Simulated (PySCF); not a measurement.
C4H9BF3PSi at 2 levels of theory: results, times and hardware

C4H9BF3PSi has 19 atoms, and is taken here as neutral and with spin multiplicity 1. An NMR calculation at the PBE0/pcSseg-1 level (229 basis functions) finished in 43 s in PySCF, on 1 thread of an Arm Neoverse V2. Every run below took under a minute.

Neighbour distances include: C–P 1.85 to 1.87 Å, Si–C 1.88 Å, B–F 1.31 to 1.32 Å, C–C 1.34 to 1.51 Å. No bond of normal length joins C4H9PSi and BF3, which come within 2.80 Å. NMR calculations, run with PySCF 2.14.0 (with in-house routines). Settings: pcSseg-1 (229 functions); density fitting. Each run used 1 thread of an Arm Neoverse V2.

Method  Mean C shielding (ppm)  Mean H shielding (ppm)  HOMO–LUMO gap (eV)  Wall time  Notes
B97-2   108.6                   27.80                   6.25                42 s
PBE0    107.5                   27.51                   6.53                43 s       continuum solvent, tetrahydrofuran

No ratio is drawn from the two times, since the runs differ in settings.

Each time is the wall time of a single run on a shared host, where other jobs can slow it. Results belong to these settings; their convergence is not shown here.
